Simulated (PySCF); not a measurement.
# The cost of calculations on C3H7NSe

C3H7NSe (SMILES CN=CC[SeH]) has 12 atoms, and is taken here as neutral and with spin multiplicity 1. A TDDFT calculation at the PBE0 level (223 basis functions) took 35 s in PySCF, on 1 thread of an Arm Neoverse V1.

Neighbour distances include: C–Se 1.99 Å, C–N 1.25 to 1.43 Å, C–C 1.50 Å, Se–H 1.45 Å. TDDFT calculations with polarisability, run with PySCF 2.14.0 (with in-house routines). Settings: density fitting. Each run used 1 thread of an Arm Neoverse V1.

| Method | Basis | Lowest singlet excitation (eV) | HOMO–LUMO gap (eV) | Wall time | Notes |
| --- | --- | --- | --- | --- | --- |
| LC-ωPBE | cc-pVDZ (118 functions) | 4.62 | 10.85 | 21 s | 6 singlets and 2 triplets |
| PBE0 | Sadlej pVTZ (223 functions) | 4.16 | 5.62 | 35 s | 6 singlets and 2 triplets; also fields on a grid |

No cost ratio is given, since the runs differ in settings.

Each time is the wall time of a single run on a host shared with other jobs, which makes it rough. The results hold for the settings shown, and need not be converged.
